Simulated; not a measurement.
# The cost of calculations on AlBSiH5

AlBSiH5 (SMILES [AlH2][BH][SiH2-]) has 8 atoms, and is taken here with a charge of −1 and with spin multiplicity 1. A run at the CCSD(T)/def2-TZVPPD level (218 basis functions) needed 43 s, on 2 threads of an Arm Neoverse V2. Every run below took under a minute.

Neighbour distances include: B–Si 1.86 Å, Al–B 2.04 Å, Si–H 1.50 to 1.51 Å, Al–H 1.62 to 1.64 Å. Single points, computed with an electronic-structure code. Settings: def2-TZVPPD (218 functions). Each run used 2 threads of an Arm Neoverse V2.

| Method | Energy (hartree) | Correlation energy (hartree) | HOMO–LUMO gap (eV) | Wall time | Notes |
| --- | --- | --- | --- | --- | --- |
| PBE-D4 | −559.45461 | – | – | 2.7 s |  |
| r²SCAN-D4 | −559.71180 | – | – | 5.5 s |  |
| B3LYP-D4 | −559.85208 | – | – | 3.5 s |  |
| PBE0-D4 | −559.51160 | – | 3.65 | 3.2 s |  |
| ωB97M-V | −559.71232 | – | – | 12 s |  |
| CCSD(T) | −558.82458 | −0.40852 | – | 43 s | 11 frozen orbitals |

With matching settings and hardware, r²SCAN-D4 took about 2.1 times as long as PBE-D4, ωB97M-V about 4.3 times and CCSD(T) about 16 times.

The CCSD(T) run was launched with `dft run in.yaml --threads 2 --pin off --events-out ev --progress --plain --max-ram 4352MiB`.

Times are wall-clock times, each measured once on a shared host, where other jobs can slow it. The program was a development build of December 2026, and later builds may differ in speed. Unless noted, its times include a search for a lower state from other starts. The results hold for the settings shown, and need not be converged.
